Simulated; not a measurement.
# What HF and r²SCAN cost for C7H7FO

C7H7FO (SMILES O=CC1=CCCC=C1F) has 16 atoms, and is taken here as neutral and with spin multiplicity 1. A run at the r²SCAN-D4/def2-SVP level (161 basis functions) needed 5.7 s, on 2 threads of an Arm Neoverse V2.

Neighbour distances: C–F 1.35 Å, C–O 1.21 Å, C–C 1.33 to 1.53 Å, C–H 1.08 to 1.10 Å. Single points, computed with an electronic-structure code. Each run used 2 threads of an Arm Neoverse V2.

| Method | Basis | Energy (hartree) | HOMO–LUMO gap (eV) | Wall time | Notes |
| --- | --- | --- | --- | --- | --- |
| r²SCAN-D4 | def2-SVP (161 functions) | −445.40984 | 2.90 | 5.7 s | no search from other starts |
| HF | STO-3G (52 functions) | −437.72609 | – | 0.43 s |  |

No cost ratio is given, since the runs differ in settings.

The r²SCAN-D4/def2-SVP run was launched with `dft run input.yaml --threads 2 --pin off --max-ram 5220MiB --events-out events.jsonl --progress --plain --runs-dir runs`.

Times are wall-clock times, each measured once on a host shared with other jobs, which makes it rough. The program was a development build of December 2026, and later builds may differ in speed. Unless noted, its times include a search for a lower state from other starts. The results hold for the settings shown, and need not be converged.
